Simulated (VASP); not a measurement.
# How long does r²SCAN take for Sr3Ca?

The system is a crystal of composition Sr3Ca. A relaxation of cell and atoms at the r²SCAN level (4 atoms, 7×7×7 k mesh) finished in 20 min in VASP, with 1 MPI rank on an AMD EPYC (Zen 5).

Starting cell: 4 atoms, space group Pm-3m, edges of 5.989 Å, angles of 90°, 53.70 Å³ per atom. Relaxations of cell and atoms, computed with VASP 6.6.1. Settings: no spin polarisation.

| Method | Basis | k mesh | Relaxed volume (Å³/atom) | Gap (eV) | Wall time | Hardware |
| --- | --- | --- | --- | --- | --- | --- |
| LDA | PAW (Ca_sv, Sr_sv), 600 eV | 4×4×4 | 45.82 | none | 1.9 min | 1 MPI rank, AMD EPYC 9R14 (Zen 4) |
| r²SCAN | PAW (Ca_sv, Sr_sv), 550 eV | 7×7×7 | 53.13 | none | 20 min | 1 MPI rank, AMD EPYC (Zen 5) |

No cost ratio is given, since the runs differ in hardware and settings. The time of r²SCAN includes a first relaxation with PBE, which took 4.7 min.

Each step of the r²SCAN run was launched with `mpirun -np 1 vasp_std > vasp.out`.

Times are wall-clock times, each measured once on a host shared with other jobs, which makes it rough. Results belong to these settings; their convergence is not shown here.
